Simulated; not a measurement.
# SiPNHO: results and run times by method

SiPNHO (SMILES O=[SiH]N=[P]) has 5 atoms, and is taken here as neutral and with spin multiplicity 2. A run at the r²SCAN-D4/def2-SVP level (69 basis functions) needed 3.3 s, on 1 thread of an Arm Neoverse V2. Every run below took under ten seconds.

Neighbour distances: P–N 1.52 Å, Si–O 1.51 Å, Si–N 1.70 Å, Si–H 1.44 Å. Single points, run with an electronic-structure code. Settings: unrestricted. Hardware for each run: 1 thread of an Arm Neoverse V2.

| Method | Basis | Energy (hartree) | Wall time | Notes |
| --- | --- | --- | --- | --- |
| r²SCAN-D4 | def2-SVP (69 functions) | −760.98086 | 3.3 s | no search from other starts |
| HF | STO-3G (29 functions) | −750.58355 | 1.3 s |  |

No cost ratio is given, since the runs differ in settings. ⟨S²⟩ of the unrestricted determinant reaches 1.76, against 0.75 for a pure spin state.

The r²SCAN-D4/def2-SVP run was launched with `dft run input.yaml --threads 1 --pin off --max-ram 2610MiB --events-out events.jsonl --progress --plain --runs-dir runs`.

Each time is the wall time of a single run on a shared host, where other jobs can slow it. The program was a development build of December 2026, and later builds may differ in speed. Unless noted, its times include a search for a lower state from other starts. Results belong to these settings; their convergence is not shown here.
